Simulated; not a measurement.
# Ba2ZnP2: results and run times by method

The system is a crystal of composition Ba2ZnP2. A run at the r²SCAN level (5 atoms, 10×10×10 k mesh) needed 64 s, on 1 thread of an Arm Neoverse V2.

Cell: 5 atoms, space group I4/mmm, edges of 8.446 Å, angles of 147.8°, 147.8° and 46.2°, 34.16 Å³ per atom. Single points, computed with an electronic-structure code. Settings: a 10×10×10 k mesh; no spin polarisation. Hardware for each run: 1 thread of an Arm Neoverse V2.

| Method | Basis | Gap (eV) | Pressure (GPa) | Largest force (eV/Å) | Wall time | Notes |
| --- | --- | --- | --- | --- | --- | --- |
| PBE | PAW, 420 eV | 0.45 | – | – | 37 s | started from an earlier run; also bands on a path |
| r²SCAN | PAW, 500 eV | 0.65 | −0.3 | 0.268 | 64 s | also forces and stress |

No cost ratio is given, since the runs differ in settings.

The r²SCAN run was launched with `dft run input.yaml --threads 1 --pin off --max-ram 2560MiB --backend cpu --events-out ev --progress --plain --runs-dir out`.

Each time is the wall time of a single run on a host shared with other jobs, which makes it rough. The program was a development build of December 2026, and later builds may differ in speed. Gaps are read on the k mesh, which can miss the band edges. The results hold for the settings shown, and need not be converged.
